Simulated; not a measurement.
# What PBE and CCSD(T) cost for BNH5O2F

BNH5O2F has 10 atoms, and is taken here as neutral and with spin multiplicity 1. A run at the CCSD(T)/def2-TZVPP level (225 basis functions) finished in 58 s, on 8 threads of an Arm Neoverse V2. Every run below took under a minute.

Neighbour distances include: B–F 1.40 Å, B–O 1.42 Å, B–N 1.70 Å, O–H 0.96 Å. The geometry need not be a minimum. Single points, computed with an electronic-structure code. Each one ran with 8 threads of an Arm Neoverse V2.

| Method | Basis | Energy (hartree) | Correlation energy (hartree) | HOMO–LUMO gap (eV) | Wall time | Notes |
| --- | --- | --- | --- | --- | --- | --- |
| LDA | def2-TZVPP (225 functions) | −330.78462 | – | – | 0.50 s |  |
| PBE-D4 | def2-TZVPP (225 functions) | −332.87471 | – | – | 0.75 s |  |
| B97M-V | def2-TZVPP (225 functions) | −333.15363 | – | – | 2.9 s |  |
| r²SCAN-D4 | def2-TZVPP (225 functions) | −333.07727 | – | – | 1.6 s |  |
| B3LYP-D4 | def2-TZVPP (225 functions) | −333.25311 | – | – | 0.90 s |  |
| PBE0-D4 | def2-TZVPP (225 functions) | −332.88611 | – | 8.30 | 1.1 s |  |
| ωB97M-V | def2-TZVPP (225 functions) | −333.13420 | – | – | 3.0 s |  |
| B2PLYP | def2-TZVPP (225 functions) | −333.02150 | – | – | 1.9 s | 5 frozen orbitals |
| MP2 | def2-QZVPP (435 functions) | −332.71596 | −1.15551 | – | 11 s | 5 frozen orbitals |
| RPA@PBE | def2-TZVPP (225 functions) | −333.12831 | −1.63685 | – | 2.0 s | 5 frozen orbitals |
| CCSD(T) | def2-TZVPP (225 functions) | −332.66687 | −1.12160 | – | 58 s | 5 frozen orbitals |

With matching settings and hardware, B2PLYP/def2-TZVPP took about 0.68 times as long as B97M-V/def2-TZVPP, RPA@PBE/def2-TZVPP about 0.70 times and CCSD(T)/def2-TZVPP about 20 times. A ratio under one can come from fewer iterations or a quieter host. No ratio to B97M-V/def2-TZVPP is drawn for B3LYP-D4/def2-TZVPP or MP2/def2-QZVPP, because of different settings or a very short run.

The CCSD(T)/def2-TZVPP run was launched with `dft run in.yaml --threads 8 --pin off --events-out ev --progress --plain --max-ram 19148MiB`.

Times are wall-clock times, each measured once on a shared host, where other jobs can slow it. The program was a development build of December 2026, and later builds may differ in speed. Unless noted, its times include a search for a lower state from other starts. The results hold for the settings shown, and need not be converged.
